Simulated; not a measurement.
# What HF and r²SCAN cost for C7H5Cl

C7H5Cl (SMILES C#CC1C=CC(Cl)=C1) has 13 atoms, and is taken here as neutral and with spin multiplicity 1. A run at the r²SCAN-D4/def2-SVP level (141 basis functions) finished in 2.9 s, on 2 threads of an Arm Neoverse V2. Every run below took under ten seconds.

Neighbour distances: C–Cl 1.71 Å, C–C 1.20 to 1.50 Å, C–H 1.05 to 1.10 Å. Single points, run with an electronic-structure code. Each run used 2 threads of an Arm Neoverse V2.

| Method | Basis | Energy (hartree) | HOMO–LUMO gap (eV) | Wall time | Notes |
| --- | --- | --- | --- | --- | --- |
| r²SCAN-D4 | def2-SVP (141 functions) | −729.30267 | 3.95 | 2.9 s | no search from other starts |
| HF | STO-3G (49 functions) | −719.17387 | – | 0.30 s |  |

No ratio is drawn from the two times, since the runs differ in settings.

The r²SCAN-D4/def2-SVP run was launched with `dft run input.yaml --threads 2 --pin off --max-ram 5220MiB --events-out events.jsonl --progress --plain --runs-dir runs`.

Times are wall-clock times, each measured once on a host shared with other jobs, which makes it rough. The program was a development build of December 2026, and later builds may differ in speed. Unless noted, its times include a search for a lower state from other starts. The results hold for the settings shown, and need not be converged.
